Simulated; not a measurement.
# How long does HSE06 take for AlN?

The system is a periodic cell of composition AlN. A run at the HSE06 level (96 atoms, 1×1×1 k mesh) took 27 s, on one NVIDIA GB300 GPU and 8 threads of an Arm Neoverse V2.

Cell: 96 atoms, space group P1, edges of 9.341, 10.787 and 9.967 Å, angles of 90°, 10.46 Å³ per atom. Single points with forces, populations and analysis of states, computed with an electronic-structure code. Settings: plane waves to 420 eV with PAW; a 1×1×1 k mesh; no spin polarisation. Each run used one NVIDIA GB300 GPU and 8 threads of an Arm Neoverse V2.

| Method | Gap (eV) | Largest force (eV/Å) | Wall time | Notes |
| --- | --- | --- | --- | --- |
| PBEsol | 1.53 | 19.684 | 4.3 s | also stress |
| HSE06 | 2.66 | 20.069 | 27 s |  |

No cost ratio is given, since the runs differ in settings. From PBEsol to HSE06 the gap goes from 1.53 to 2.66 eV. The forces show that the atoms are well away from equilibrium.

Each time is the wall time of a single run on a host shared with other jobs, which makes it rough. Other jobs may have used the GPU too. The times of the program are those of a development build of December 2026. Gaps are read on the k mesh, which can miss the band edges. Results belong to these settings; their convergence is not shown here.
